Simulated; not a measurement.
# How long does CCSD(T) take for C8H14ClNOZr?

C8H14ClNOZr has 26 atoms, and is taken here as neutral and with spin multiplicity 1. A run at the CCSD(T)/def2-TZVPP level (604 basis functions) finished in 99 s, on one NVIDIA H100 GPU and 11 threads of an AMD EPYC 7R13 (Zen 3). Every run below took under five minutes.

Neighbour distances include: Zr–Cl 2.41 Å, Zr–O 1.91 Å, Zr–N 2.03 Å, Zr–C 2.52 to 3.12 Å. Single points, computed with an electronic-structure code. Settings: core potential. Hardware for each run: one NVIDIA H100 GPU and 11 threads of an AMD EPYC 7R13 (Zen 3).

| Method | Basis | Energy (hartree) | Correlation energy (hartree) | HOMO–LUMO gap (eV) | Dipole (D) | Wall time | Notes |
| --- | --- | --- | --- | --- | --- | --- | --- |
| BLYP-D4 | def2-TZVPP (604 functions) | −950.71772 | – | 3.57 | – | 2.6 s |  |
| revPBE-D4 | def2-TZVPP (604 functions) | −950.78301 | – | 3.60 | – | 2.7 s |  |
| B97M-V | def2-TZVPP (604 functions) | −950.78130 | – | 4.01 | – | 3.8 s |  |
| r²SCAN-D4 | def2-TZVPP (604 functions) | −950.64856 | – | 3.92 | 3.60 | 3.5 s | also forces |
| HSE06-D4 | def2-TZVPP (604 functions) | −950.19573 | – | 4.81 | – | 3.0 s |  |
| LC-ωPBE | def2-TZVPP (604 functions) | −950.49154 | – | 10.33 | – | 2.9 s |  |
| PBE0-D4 | def2-TZVPP (604 functions) | −950.23098 | – | 5.58 | – | 2.5 s |  |
| B2PLYP | def2-TZVPP (604 functions) | −950.30449 | – | – | – | 4.2 s | 15 frozen orbitals |
| MP2 | def2-QZVPP (1141 functions) | −949.38284 | −2.53886 | – | – | 7.5 s | 15 frozen orbitals |
| RPA@PBE | def2-TZVPP (604 functions) | −950.38407 | −3.71627 | – | – | 5.5 s | 15 frozen orbitals |
| CCSD(T) | def2-TZVPP (604 functions) | −949.33064 | −2.52281 | – | – | 99 s | 15 frozen orbitals |

No ratio to BLYP-D4/def2-TZVPP is drawn for the higher levels, because of different settings or a GPU on a shared host.

The CCSD(T)/def2-TZVPP run was launched with `dft run in.yaml --threads 11 --pin off --events-out ev --progress --plain --max-ram 110592MiB --backend cuda --devices 0, --max-vram 75GiB`.

Each time is the wall time of a single run on a shared host, where other jobs can slow it. The times of the program are those of a development build of December 2026. Unless noted, its times include a search for a lower state from other starts. The results hold for the settings shown, and need not be converged.
